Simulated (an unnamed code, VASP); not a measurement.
# What PBE and G₀W₀@PBE cost for SrS

The system is a crystal of composition SrS. A run at the G₀W₀@PBE level (2 atoms, 6×6×6 k mesh) finished in 14 s in the unnamed code, on one NVIDIA H100 GPU and 2 threads of an AMD EPYC 7R13 (Zen 3).

Cell: 2 atoms, space group Fm-3m, edges of 4.273 Å, angles of 60°, 27.59 Å³ per atom. Single points, run with the unnamed code. Settings: no spin polarisation.

| Method | Basis | k mesh | Gap (eV) | Pressure (GPa) | Wall time | Hardware | Notes |
| --- | --- | --- | --- | --- | --- | --- | --- |
| PBE | PAW, 420 eV | 8×8×8 | 2.50 | 0.3 | 1.0 s | 2 threads, AMD EPYC 7R13 (Zen 3) | also forces, stress and bands on a path |
| r²SCAN | PAW, 500 eV | 8×8×8 | 2.92 | 0.0 | 1.7 s | 2 threads, AMD EPYC 7R13 (Zen 3) | also forces, stress and bands on a path |
| HF | PAW, 420 eV | 6×6×6 | 9.67 | 4.7 | 20 s | 1 × NVIDIA H100 + 2 threads, AMD EPYC 7R13 (Zen 3) | also forces, stress, bands on a path and fields on a grid |
| HSE06 | PAW, 420 eV | 6×6×6 | 3.47 | −0.2 | 18 s | 1 × NVIDIA H100 + 2 threads, AMD EPYC 7R13 (Zen 3) | also forces, stress and bands on a path |
| PBE0 | PAW, 420 eV | 6×6×6 | 4.16 | −0.3 | 20 s | 1 × NVIDIA H100 + 2 threads, AMD EPYC 7R13 (Zen 3) | also forces, stress, bands on a path and fields on a grid |
| G₀W₀@HSE06 | PAW, 420 eV | 4×4×4 | 4.40 | – | 37 s | 1 × NVIDIA H100 + 2 threads, AMD EPYC 7R13 (Zen 3) | 207 empty bands; screening to 140 eV; contour deformation |
| G₀W₀@LDA | PAW, 420 eV | 4×4×4 | 3.85 | – | 14 s | 1 × NVIDIA H100 + 2 threads, AMD EPYC 7R13 (Zen 3) | 207 empty bands; screening to 140 eV; contour deformation |
| G₀W₀@PBE | PAW, 420 eV | 6×6×6 | 3.80 | – | 14 s | 1 × NVIDIA H100 + 2 threads, AMD EPYC 7R13 (Zen 3) | 89 empty bands; screening to 80 eV; contour deformation |

No ratio to PBE is drawn for the higher levels, since the runs differ in hardware or settings. The 4.40 eV of G₀W₀@HSE06 is a quasiparticle gap; its starting point has 3.47 eV. A busy host probably lengthened the runs of HF and PBE0.

Another cell: 2 atoms, space group Fm-3m, edges of 4.312 Å, angles of 60°, 28.35 Å³ per atom. Single points, run with VASP 6.6.1. Settings: no spin polarisation.

| Method | Basis | k mesh | Gap (eV) | Pressure (GPa) | Correlation energy (eV/atom) | Notes |
| --- | --- | --- | --- | --- | --- | --- |
| LDA | PAW (S, Sr_sv), 500 eV | 7×7×7 | 2.38 | −4.4 | – |  |
| RPA@PBE | PAW (S_GW, Sr_sv_GW), 350 eV | 4×4×4 | – | – | −12.178 | response to 250 eV, extrapolated; PRECFOCK = Fast |

Starting cell: 2 atoms, space group Fm-3m, edges of 4.273 Å, angles of 60°, 27.59 Å³ per atom. Relaxation of cell and atoms, computed with the unnamed code. Settings: plane waves to 420 eV with PAW; a 4×4×4 k mesh; no spin polarisation. HSE06 took 20 s on one NVIDIA H100 GPU and 2 threads of an AMD EPYC 7R13 (Zen 3). Result: relaxed volume 27.50 Å³/atom, gap 3.46 eV.

A busy host probably lengthened the run of HSE06.

Another cell: 2 atoms, space group Fm-3m, edges of 4.256 Å, angles of 60°, 27.26 Å³ per atom. Single points, run with VASP 6.6.1. Settings: plane waves to 500 eV with PAW (S_GW, Sr_sv_GW); no spin polarisation.

| Method | k mesh | Gap (eV) | Pressure (GPa) | Notes |
| --- | --- | --- | --- | --- |
| PBE | 5×5×5 | 2.61 | 1.0 | also fields on a grid |
| QSGW₀@LDA | 4×4×4 | 4.10 | – | 141 bands; screening to 150 eV; 4 iterations; PRECFOCK = Fast |
| evGW₀@PBE | 5×5×5 | 4.28 | – | 191 bands; screening to 100 eV; 4 iterations; PRECFOCK = Fast |

The 4.10 eV of QSGW₀@LDA is a quasiparticle gap; its starting point has 2.25 eV.

Each step of the evGW₀@PBE run was launched with `mpirun -np 1 vasp_std > vasp.out`.

Each time is the wall time of a single run on a host shared with other jobs, which makes it rough. Other jobs may have used the GPU too. The unnamed code was a development build of December 2026, and later builds may differ in speed. Gaps are read on the k mesh, which can miss the band edges. The results hold for the settings shown, and need not be converged.
